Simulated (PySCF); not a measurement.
# How long does CCSD(T) take for C2H6OP2?

C2H6OP2 (SMILES COC=PP) has 11 atoms, and is taken here as neutral and with spin multiplicity 1. A run at the CCSD(T)/6-31+G* level (110 basis functions) needed 1.9 min in PySCF, on 1 thread of an Arm Neoverse V1.

Neighbour distances include: P–P 2.16 Å, C–P 1.69 Å, C–O 1.34 to 1.41 Å, P–H 1.39 Å. Single points, computed with PySCF 2.14.0. Hardware for each run: 1 thread of an Arm Neoverse V1.
- G₀W₀@PBE (6-31G*, 90 functions): 18 s; HOMO–LUMO gap 8.81 eV
- CCSD(T) (6-31+G*, 110 functions; 13 frozen orbitals): 1.9 min; energy −836.20180 hartree, correlation energy −0.72720 hartree

No ratio is drawn from the two times, since the runs differ in settings. The GW gap is that between quasiparticle levels.

Another geometry was used too. Neighbour distances include: P–P 2.16 Å, C–P 1.69 Å, C–O 1.33 to 1.41 Å, P–H 1.39 Å. NMR calculation with field gradients and fields on a grid, computed with PySCF 2.14.0 (with in-house routines). Settings: pcSseg-1 (129 functions); density fitting. PBE0 took 14 s on 1 thread of an Intel Xeon Platinum 8488C (Sapphire Rapids). Result: mean C shielding 42.2 ppm, mean H shielding 27.05 ppm, HOMO–LUMO gap 5.67 eV.

The CCSD(T)/6-31+G* run was launched with `OMP_NUM_THREADS=1 python job.py`.

Times are wall-clock times, each measured once on a shared host, where other jobs can slow it. Results belong to these settings; their convergence is not shown here.
